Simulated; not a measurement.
What r²SCAN and CCSD(T) cost for C3FZn

C3FZn has 5 atoms, and is taken here with a charge of −1 and with spin multiplicity 1. A run at the CCSD(T)/def2-SVPD level (117 basis functions) finished in 30 s, on 2 threads of an Arm Neoverse V2.

Neighbour distances: Zn–F 1.81 Å, Zn–C 1.91 Å, C–C 1.30 to 1.33 Å. Single points, run with an electronic-structure code. Each one ran with 2 threads of an Arm Neoverse V2.

Method   Basis                        Energy (hartree)  Correlation energy (hartree)  Wall time  Notes
MP2      def2-TZVPPD (218 functions)  −1992.31948       −1.52892                      11 s       9 frozen orbitals
CCSD(T)  def2-SVPD (117 functions)    −1991.29597       −0.98996                      30 s       9 frozen orbitals

No ratio is drawn from the two times, since the runs differ in settings.

Another geometry was used too. Neighbour distances: Zn–F 1.79 Å, Zn–C 1.81 Å, C–C 1.30 to 1.31 Å. Single point, computed with an electronic-structure code. Settings: def2-TZVPD (202 functions). PBE0 took 3.9 s on 2 threads of an Arm Neoverse V2. Result: energy −1993.02618 hartree.

Another geometry was used too. Neighbour distances: Zn–F 1.95 Å, Zn–C 2.01 Å, C–C 1.29 to 1.31 Å. Single point, computed with an electronic-structure code. Settings: def2-SVPD (117 functions); no search from other starts. r²SCAN-D4 took 2.1 s on 2 threads of an Arm Neoverse V2. Result: energy −1992.89688 hartree.

The CCSD(T)/def2-SVPD run was launched with:
    dft run input.yaml --threads 2 --pin off --max-ram 4350MiB --events-out events.jsonl --progress --plain --runs-dir runs

Each time is the wall time of a single run on a host shared with other jobs, which makes it rough. The program was a development build of December 2026, and later builds may differ in speed. Unless noted, its times include a search for a lower state from other starts. The results hold for the settings shown, and need not be converged.
